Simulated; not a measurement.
# The cost of calculations on NaYB4H16

The system is a periodic cell of composition NaYB4H16. A run at the r²SCAN level (44 atoms, 4×4×3 k mesh) finished in 2.9 min, on 1 thread of an Intel Xeon Platinum 8259CL (Cascade Lake). Every run below took under five minutes.

Cell: 44 atoms, space group C222_1, edges of 7.530, 7.530 and 9.217 Å, angles of 90°, 90° and 109.6°, 11.19 Å³ per atom. Single points with forces, stress, populations and field gradients, run with an electronic-structure code. Settings: a 4×4×3 k mesh; no spin polarisation. Each run used 1 thread of an Intel Xeon Platinum 8259CL (Cascade Lake).
- PBE (plane waves to 420 eV with PAW; also fields on a grid): 86 s; gap 5.89 eV, pressure −0.1 GPa, largest force 0.103 eV/Å
- r²SCAN (plane waves to 500 eV with PAW): 2.9 min; gap 6.41 eV, pressure −1.0 GPa, largest force 0.159 eV/Å

No ratio is drawn from the two times, since the runs differ in settings.

The r²SCAN run was launched with `dft run input.yaml --threads 1 --pin off --max-ram 2560MiB --backend cpu --events-out ev --progress --plain --runs-dir out`.

Each time is the wall time of a single run on a shared host, where other jobs can slow it. The program was a development build of December 2026, and later builds may differ in speed. Gaps are read on the k mesh, which can miss the band edges. The results hold for the settings shown, and need not be converged.
